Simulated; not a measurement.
# Timings for C4H12Si2: r²SCAN, CCSD(T) and more

C4H12Si2 (SMILES [SiH3]C1CCC1[SiH3]) has 18 atoms, and is taken here as neutral and with spin multiplicity 1. A run at the CCSD(T)/def2-SVP level (152 basis functions) took 72 s, on 2 threads of an Intel Xeon at 2.5 GHz (Skylake/Cascade Lake).

Neighbour distances: Si–C 1.89 Å, C–C 1.54 to 1.56 Å, Si–H 1.50 Å, C–H 1.10 Å. Single points, run with an electronic-structure code. Hardware for each run: 2 threads of an Intel Xeon at 2.5 GHz (Skylake/Cascade Lake).

| Method | Basis | Energy (hartree) | Correlation energy (hartree) | Wall time | Notes |
| --- | --- | --- | --- | --- | --- |
| MP2 | def2-TZVPP (376 functions) | −737.29949 | −0.94383 | 48 s | 14 frozen orbitals |
| CCSD(T) | def2-SVP (152 functions) | −736.86874 | −0.88478 | 72 s | 14 frozen orbitals |

No ratio is drawn from the two times, since the runs differ in settings.

Another geometry was used too. Neighbour distances: Si–C 1.90 Å, C–C 1.53 to 1.55 Å, Si–H 1.46 to 1.47 Å, C–H 1.09 Å. Single point, computed with an electronic-structure code. Settings: def2-SVP (152 functions); no search from other starts. r²SCAN-D4 took 6.9 s on 2 threads of an Intel Xeon at 2.5 GHz (Skylake/Cascade Lake). Result: energy −738.13471 hartree, HOMO–LUMO gap 6.93 eV.

The CCSD(T)/def2-SVP run was launched with `dft run input.yaml --threads 2 --pin off --max-ram 5220MiB --events-out events.jsonl --progress --plain --runs-dir runs`.

Each time is the wall time of a single run on a host shared with other jobs, which makes it rough. The times of the program are those of a development build of December 2026. Unless noted, its times include a search for a lower state from other starts. Results belong to these settings; their convergence is not shown here.
